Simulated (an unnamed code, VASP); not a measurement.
# BaHf2O5: results and run times by method

The system is a crystal of composition BaHf2O5. A run at the r²SCAN level (8 atoms, 8×8×4 k mesh) took 20 min in VASP, with 1 MPI rank on an Intel Xeon (Emerald Rapids).

Starting cell: 8 atoms, space group Pm, edges of 3.943, 4.065 and 8.332 Å, angles of 90°, 91.5° and 90°, 16.69 Å³ per atom. Relaxation of cell and atoms, computed with the unnamed code. Settings: plane waves to 420 eV with PAW; a 4×4×2 k mesh; no spin polarisation; PBE. Result: relaxed volume 16.77 Å³/atom, gap 2.46 eV.

Another cell: 8 atoms, space group Pmm2, edges of 3.934, 4.034 and 8.461 Å, angles of 90°, 16.78 Å³ per atom. Single point with forces and stress, computed with VASP 6.6.1. Settings: plane waves to 660 eV with PAW (Ba_sv, Hf_pv, O); an 8×8×4 k mesh; no spin polarisation. r²SCAN took 20 min with 1 MPI rank on an Intel Xeon (Emerald Rapids). Result: gap 2.74 eV, pressure −4.4 GPa, largest force 0.412 eV/Å.

The time of r²SCAN includes a first step with PBE, which took 5.3 min.

Each step of the r²SCAN run was launched with `mpirun -np 1 vasp_std > vasp.out`.

Each time is the wall time of a single run on a shared host, where other jobs can slow it. Gaps are read on the k mesh, which can miss the band edges. Results belong to these settings; their convergence is not shown here.
